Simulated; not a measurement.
# The cost of calculations on BiH2F

BiH2F has 4 atoms, and is taken here with a charge of −1 and with spin multiplicity 2. A run at the CCSD(T)/def2-TZVPD level (114 basis functions) needed 48 s, on 2 threads of an Arm Neoverse V1, building on an earlier run.

Neighbour distances: Bi–F 2.05 Å, Bi–H 1.82 Å. Single points, run with an electronic-structure code. Settings: def2-TZVPD (114 functions); unrestricted; core potential. Each one ran with 2 threads of an Arm Neoverse V1.

| Method | Energy (hartree) | Correlation energy (hartree) | Wall time | Notes |
| --- | --- | --- | --- | --- |
| PBE-D4 | −315.66432 | – | 1.8 s | no search from other starts; started from an earlier run |
| r²SCAN-D4 | −315.78724 | – | 5.0 s | no search from other starts; started from an earlier run |
| PBE0-D4 | −315.63214 | – | 2.9 s |  |
| CCSD(T) | −314.89192 | −0.71687 | 48 s | 5 frozen orbitals; no search from other starts; started from an earlier run |

No ratio to PBE-D4 is drawn for r²SCAN-D4, PBE0-D4 or CCSD(T), because of different settings or a start from an earlier run. The highest filled level lies above zero in at least one run, where the extra charge is then held only by the finite basis.

The CCSD(T) run was launched with `dft run in.yaml --threads 2 --pin off --events-out ev --progress --plain --max-ram 4352MiB`.

Each time is the wall time of a single run on a shared host, where other jobs can slow it. The program was a development build of December 2026, and later builds may differ in speed. Unless noted, its times include a search for a lower state from other starts. The results hold for the settings shown, and need not be converged.
